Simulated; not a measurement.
What PBE and r²SCAN cost for ZnBr2

The system is a crystal of composition ZnBr2. A relaxation of cell and atoms at the r²SCAN level (3 atoms, 6×6×6 k mesh) needed 2.2 min, on 1 thread of an Arm Neoverse V2. Every run below took under five minutes.

Starting cell: 3 atoms, space group I4/mmm, edges of 5.310 Å, angles of 125°, 125° and 81.5°, 32.23 Å³ per atom. Relaxations of cell and atoms, computed with an electronic-structure code. Settings: a 6×6×6 k mesh; no spin polarisation.

Method  Basis        Relaxed volume (Å³/atom)  Gap (eV)  Wall time  Hardware
PBE     PAW, 420 eV  54.60                     3.19      1.8 min    1 thread, AMD EPYC 7R43 (Zen 3)
r²SCAN  PAW, 500 eV  44.09                     3.25      2.2 min    1 thread, Arm Neoverse V2

No cost ratio is given, since the runs differ in hardware and settings.

The r²SCAN run was launched with:
    dft run input.yaml --threads 1 --pin off --max-ram 3072MiB --backend cpu --events-out ev --progress --plain --runs-dir out

Times are wall-clock times, each measured once on a shared host, where other jobs can slow it. The times of the program are those of a development build of December 2026. Gaps are read on the k mesh, which can miss the band edges. The results hold for the settings shown, and need not be converged.
